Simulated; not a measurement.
# Timings for SiNH6O: PBE and r²SCANh

SiNH6O has 9 atoms, and is taken here as neutral and with spin multiplicity 2. A geometry optimisation at the r²SCANh/6-31G* level (61 basis functions) finished in 91 s, on 2 threads of an Intel Xeon Platinum 8488C (Sapphire Rapids). Every run below took under five minutes.

Neighbour distances at the start: Si–N 1.73 Å, Si–H 1.47 to 1.49 Å, O–H 0.98 Å, N–H 1.01 Å. No bond of normal length joins SiNH5 and HO, which come within 2.21 Å. Geometry optimisation, computed with an electronic-structure code. Settings: 6-31G* (61 functions); unrestricted. r²SCANh took 91 s on 2 threads of an Intel Xeon Platinum 8488C (Sapphire Rapids). Result: energy −422.90053 hartree, dipole 1.30 D.

Neighbour distances at the start: Si–N 1.74 Å, Si–H 1.48 to 1.50 Å, O–H 0.99 Å, N–H 1.02 Å. No bond of normal length joins SiNH5 and HO, which come within 2.20 Å. Geometry optimisation, run with an electronic-structure code. Settings: 6-31G* (61 functions); unrestricted. PBE took 75 s on 1 thread of an Arm Neoverse V2. Result: energy −422.70186 hartree, dipole 1.38 D.

The r²SCANh run was launched with `dft run input.yaml --threads 2 --pin off --max-ram 3072MiB --backend cpu --events-out ev --progress --plain --runs-dir out`.

Each time is the wall time of a single run on a shared host, where other jobs can slow it. The program was a development build of December 2026, and later builds may differ in speed. Unless noted, its times include a search for a lower state from other starts. Results belong to these settings; their convergence is not shown here.
